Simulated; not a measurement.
# C3H3B: results and run times by method

C3H3B has 7 atoms, and is taken here as neutral and with spin multiplicity 1. A run at the CCSD(T)/def2-TZVPP level (166 basis functions) took 28 s, on 2 threads of an Intel Xeon Platinum 8175M (Skylake). Every run below took under a minute.

Neighbour distances: C–C 1.35 to 1.59 Å, B–C 1.40 to 1.60 Å, C–H 1.07 to 1.08 Å. Single points, run with an electronic-structure code. Settings: def2-TZVPP (166 functions). Each one ran with 2 threads of an Intel Xeon Platinum 8175M (Skylake).

| Method | Energy (hartree) | Correlation energy (hartree) | HOMO–LUMO gap (eV) | Wall time | Notes |
| --- | --- | --- | --- | --- | --- |
| PBE-D4 | −140.65355 | – | – | 2.2 s |  |
| r²SCAN-D4 | −140.75402 | – | – | 3.8 s |  |
| B3LYP-D4 | −140.85124 | – | – | 3.2 s |  |
| PBE0-D4 | −140.66333 | – | 4.26 | 3.0 s |  |
| ωB97M-V | −140.77886 | – | – | 9.0 s |  |
| CCSD(T) | −140.50525 | −0.61869 | – | 28 s | 4 frozen orbitals |

With matching settings and hardware, r²SCAN-D4 took about 1.7 times as long as PBE-D4, ωB97M-V about 4.1 times and CCSD(T) about 13 times.

The CCSD(T) run was launched with `dft run in.yaml --threads 2 --pin off --events-out ev --progress --plain --max-ram 4352MiB`.

Times are wall-clock times, each measured once on a shared host, where other jobs can slow it. The program was a development build of December 2026, and later builds may differ in speed. Unless noted, its times include a search for a lower state from other starts. Results belong to these settings; their convergence is not shown here.
